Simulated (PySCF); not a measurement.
# How long does PBE0 take for C2H8ClFSi2?

C2H8ClFSi2 (SMILES FC([SiH3])C[SiH2]Cl) has 14 atoms, and is taken here as neutral and with spin multiplicity 1. An NMR calculation at the PBE0/pcSseg-1 level (163 basis functions) finished in 13 s in PySCF, on 1 thread of an Intel Xeon 6975P-C (Granite Rapids). Every run below took under a minute.

Neighbour distances include: Si–Cl 2.02 Å, Si–C 1.91 to 1.92 Å, C–F 1.40 Å, C–C 1.52 Å. NMR calculations, run with PySCF 2.14.0 (with in-house routines). Settings: density fitting.

| Method | Basis | Mean C shielding (ppm) | Mean H shielding (ppm) | HOMO–LUMO gap (eV) | Wall time | Hardware | Notes |
| --- | --- | --- | --- | --- | --- | --- | --- |
| revPBE | 6-31G (82 functions) | 140.1 | 29.38 | 6.11 | 9.1 s | 1 thread, Intel Xeon 6975P-C (Granite Rapids) |  |
| PBE0 | pcSseg-1 (163 functions) | 128.9 | 27.90 | 8.20 | 13 s | 1 thread, Intel Xeon 6975P-C (Granite Rapids) | also field gradients |
| ωB97X | 3-21G (82 functions) | 164.0 | 29.43 | 12.58 | 46 s | 1 thread, Intel Xeon at 2.5 GHz | continuum solvent, chloroform |

No ratio to revPBE/6-31G is drawn for PBE0/pcSseg-1 or ωB97X/3-21G, since the runs differ in hardware or settings. A busy host probably lengthened the run of ωB97X/3-21G.

Each time is the wall time of a single run on a shared host, where other jobs can slow it. The results hold for the settings shown, and need not be converged.
